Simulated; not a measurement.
# The cost of calculations on Cs2Se

The system is a crystal of composition Cs2Se. A run at the HSE06 level (6 atoms, 6×6×2 k mesh) finished in 3.1 min, on 4 threads of an Arm Neoverse V2.

Cell: 6 atoms, space group P6_3/mmc, edges of 6.028, 6.028 and 7.963 Å, angles of 90°, 90° and 120°, 41.77 Å³ per atom. Single points with forces, stress and bands on a path, computed with an electronic-structure code. Settings: no spin polarisation. Each run used 4 threads of an Arm Neoverse V2.

| Method | Basis | k mesh | Gap (eV) | Pressure (GPa) | Wall time | Notes |
| --- | --- | --- | --- | --- | --- | --- |
| PBE | PAW, 420 eV | 6×6×4 | 1.95 | 0.5 | 7.7 s |  |
| r²SCAN | PAW, 500 eV | 6×6×4 | 2.52 | 0.0 | 8.3 s | also fields on a grid |
| HSE06 | PAW, 420 eV | 6×6×2 | 2.81 | 0.2 | 3.1 min |  |
| PBE0 | PAW, 420 eV | 6×6×2 | 3.48 | 0.2 | 3.1 min |  |

No ratio to PBE is drawn for r²SCAN, HSE06 or PBE0, since the runs differ in settings.

Starting cell: 6 atoms, space group P6_3/mmc, edges of 6.071, 6.071 and 8.214 Å, angles of 90°, 90° and 120°, 43.70 Å³ per atom. Relaxations of cell and atoms, run with an electronic-structure code. Settings: a 6×6×4 k mesh; no spin polarisation. Hardware for each run: 4 threads of an Arm Neoverse V2.

| Method | Basis | Relaxed volume (Å³/atom) | Gap (eV) | Wall time |
| --- | --- | --- | --- | --- |
| PBEsol | PAW, 420 eV | 39.42 | 1.99 | 15 s |
| r²SCAN | PAW, 500 eV | 41.77 | 2.52 | 26 s |

No ratio is drawn from the two times, since the runs differ in settings.

The HSE06 run was launched with `dft run input.yaml --threads 4 --pin off --max-ram 5529MiB --backend cpu --events-out ev --progress --plain --runs-dir out`.

Times are wall-clock times, each measured once on a host shared with other jobs, which makes it rough. The times of the program are those of a development build of December 2026. Gaps are read on the k mesh, which can miss the band edges. The results hold for the settings shown, and need not be converged.
